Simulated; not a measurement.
# The cost of calculations on CH4NaOSb

CH4NaOSb (SMILES C[O+]1[Na-][SbH]1) has 8 atoms, and is taken here as neutral and with spin multiplicity 1. A run at the CCSD(T)/def2-SVP level (89 basis functions) finished in 39 s, on 1 thread of an AMD EPYC (Zen 3). Every run below took under a minute.

Neighbour distances include: Na–Sb 2.89 Å, Sb–O 2.16 Å, Na–O 2.18 Å, C–O 1.41 Å. Single points, run with an electronic-structure code. Settings: core potential. Each run used 1 thread of an AMD EPYC (Zen 3).

| Method | Basis | Energy (hartree) | Correlation energy (hartree) | HOMO–LUMO gap (eV) | Dipole (D) | Wall time | Notes |
| --- | --- | --- | --- | --- | --- | --- | --- |
| PBE0 | def2-TZVPD (204 functions) | −518.11579 | – | 2.94 | 6.28 | 34 s | also forces |
| MP2 | def2-TZVPP (200 functions) | −517.17167 | −0.94217 | – | – | 23 s | 7 frozen orbitals |
| CCSD(T) | def2-SVP (89 functions) | −516.53493 | −0.50616 | – | – | 39 s | 7 frozen orbitals |

No ratio to PBE0/def2-TZVPD is drawn for MP2/def2-TZVPP or CCSD(T)/def2-SVP, since the runs differ in settings.

Another geometry was used too. Neighbour distances include: Na–Sb 2.90 Å, Sb–O 2.16 Å, Na–O 2.12 Å, C–O 1.39 Å. Single point, computed with an electronic-structure code. Settings: def2-SVP (89 functions); no search from other starts; core potential. r²SCAN-D4 took 8.2 s on 1 thread of an AMD EPYC (Zen 3). Result: energy −518.14014 hartree.

The CCSD(T)/def2-SVP run was launched with `dft run input.yaml --threads 1 --pin off --max-ram 2610MiB --events-out events.jsonl --progress --plain --runs-dir runs`.

Each time is the wall time of a single run on a host shared with other jobs, which makes it rough. The times of the program are those of a development build of December 2026. Unless noted, its times include a search for a lower state from other starts. The results hold for the settings shown, and need not be converged.
